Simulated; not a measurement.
# ZnS5 at 2 levels of theory: results, times and hardware

The system is a crystal of composition ZnS5. A run at the r²SCAN level (6 atoms, 8×8×4 k mesh) needed 1.8 min, on 1 thread of an Intel Xeon at 2.5 GHz (Skylake/Cascade Lake).

Cell: 6 atoms, space group C2, edges of 4.120, 4.120 and 9.004 Å, angles of 99.8°, 99.8° and 92.6°, 24.67 Å³ per atom. Single points, computed with an electronic-structure code. Settings: an 8×8×4 k mesh; no spin polarisation. Each one ran with 1 thread of an Intel Xeon at 2.5 GHz (Skylake/Cascade Lake).

| Method | Basis | Gap (eV) | Pressure (GPa) | Largest force (eV/Å) | Wall time | Notes |
| --- | --- | --- | --- | --- | --- | --- |
| PBE | PAW, 420 eV | 1.46 | – | – | 58 s | started from an earlier run; also analysis of states |
| r²SCAN | PAW, 500 eV | 1.70 | −1.6 | 0.253 | 1.8 min | also forces and stress |

No ratio is drawn from the two times, since the runs differ in settings.

The r²SCAN run was launched with `dft run input.yaml --threads 1 --pin off --max-ram 2560MiB --backend cpu --events-out ev --progress --plain --runs-dir out`.

Times are wall-clock times, each measured once on a shared host, where other jobs can slow it. The times of the program are those of a development build of December 2026. Gaps are read on the k mesh, which can miss the band edges. The results hold for the settings shown, and need not be converged.
